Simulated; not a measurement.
C3H12BNO at 3 levels of theory: results, times and hardware

C3H12BNO (SMILES CCC[BH-]([NH3+])O) has 18 atoms, and is taken here as neutral and with spin multiplicity 1. A run at the CCSD(T)/def2-SVP level (144 basis functions) took 22 s, on 4 threads of an Arm Neoverse V2. Every run below took under a minute.

Neighbour distances include: B–O 1.43 Å, C–C 1.53 to 1.54 Å, B–N 1.73 Å, B–C 1.62 Å. Single points, run with an electronic-structure code. Each one ran with 4 threads of an Arm Neoverse V2.

Method   Basis                       Energy (hartree)  Correlation energy (hartree)  Wall time  Notes
MP2      def2-TZVPP (354 functions)  −275.87684        −1.12498                      6.0 s      6 frozen orbitals
CCSD(T)  def2-SVP (144 functions)    −275.44745        −1.00767                      22 s       6 frozen orbitals

No cost ratio is given, since the runs differ in settings.

Another geometry was used too. Neighbour distances include: B–O 1.40 Å, C–C 1.52 to 1.53 Å, B–N 1.81 Å, B–C 1.63 Å. Single point, computed with an electronic-structure code. Settings: def2-SVP (144 functions); no search from other starts. r²SCAN-D4 took 1.4 s on 4 threads of an Arm Neoverse V2. Result: energy −276.05631 hartree.

The CCSD(T)/def2-SVP run was launched with:
    dft run input.yaml --threads 4 --pin off --max-ram 7830MiB --events-out events.jsonl --progress --plain --runs-dir runs

Times are wall-clock times, each measured once on a shared host, where other jobs can slow it. The times of the program are those of a development build of December 2026. Unless noted, its times include a search for a lower state from other starts. The results hold for the settings shown, and need not be converged.
